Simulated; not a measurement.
# Timings for C2H8InSi: HF and r²SCAN

C2H8InSi has 12 atoms, and is taken here with a charge of +1 and with spin multiplicity 1. A run at the r²SCAN-D4/def2-SVP level (112 basis functions) needed 1.2 s, on 2 threads of an Intel Xeon 6975P-C (Granite Rapids).

Neighbour distances: Si–C 1.91 to 1.93 Å, Si–H 1.46 to 1.50 Å, C–H 1.09 to 1.10 Å. No bond of normal length joins C2H8Si and In, which come within 2.84 Å. Single points, run with an electronic-structure code. Hardware for each run: 2 threads of an Intel Xeon 6975P-C (Granite Rapids).

| Method | Basis | Energy (hartree) | HOMO–LUMO gap (eV) | Wall time | Notes |
| --- | --- | --- | --- | --- | --- |
| r²SCAN-D4 | def2-SVP (112 functions) | −560.27760 | 4.40 | 1.2 s | no search from other starts; core potential |
| HF | STO-3G (54 functions) | −6047.82259 | – | 0.32 s |  |

No ratio is drawn from the two times, since the runs differ in settings.

The r²SCAN-D4/def2-SVP run was launched with `dft run input.yaml --threads 2 --pin off --max-ram 4350MiB --events-out events.jsonl --progress --plain --runs-dir runs`.

Each time is the wall time of a single run on a host shared with other jobs, which makes it rough. The times of the program are those of a development build of December 2026. Unless noted, its times include a search for a lower state from other starts. Results belong to these settings; their convergence is not shown here.
